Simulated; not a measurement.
# Al16N17 at 2 levels of theory: results, times and hardware

The system is a supercell of composition Al16N17 with a charge of +1 per cell. A run at the HSE06 level (33 atoms, 1×1×1 shifted k mesh) finished in 10 s, on one NVIDIA H100 GPU and 4 threads of an AMD EPYC 7R13 (Zen 3). Every run below took under a minute.

Cell: 33 atoms, edges of 6.228, 6.228 and 9.967 Å, angles of 90°, 90° and 120°, 10.14 Å³ per atom. Single points with forces, populations and analysis of states, computed with an electronic-structure code. Settings: a 1×1×1 shifted k mesh; spin-polarised; symmetry off.

| Method | Basis | Gap (eV) | Largest force (eV/Å) | Net moment (μB) | Wall time | Hardware |
| --- | --- | --- | --- | --- | --- | --- |
| r²SCAN | PAW, 500 eV | 1.75 | 0.264 | 2.00 | 22 s | 4 threads, AMD EPYC 7R13 (Zen 3) |
| HSE06 | PAW, 420 eV | 2.93 | 0.992 | 2.00 | 10 s | 1 × NVIDIA H100 + 4 threads, AMD EPYC 7R13 (Zen 3) |

No ratio is drawn from the two times, since the runs differ in hardware and settings.

The HSE06 run was launched with `dft run in.yaml --threads 4 --pin off --max-ram 38950MiB --runs-dir r --events-out ev --progress --plain --backend cuda --devices 0, --max-vram 37GiB`.

Times are wall-clock times, each measured once on a shared host, where other jobs can slow it. Other jobs may have used the GPU too. The program was a development build of December 2026, and later builds may differ in speed. With spin, its times can include a search for a lower state. Gaps lie between the cell's highest filled and lowest empty level on the k mesh. The 1×1×1 mesh is coarse, and a denser one would cost more. The results hold for the settings shown, and need not be converged.
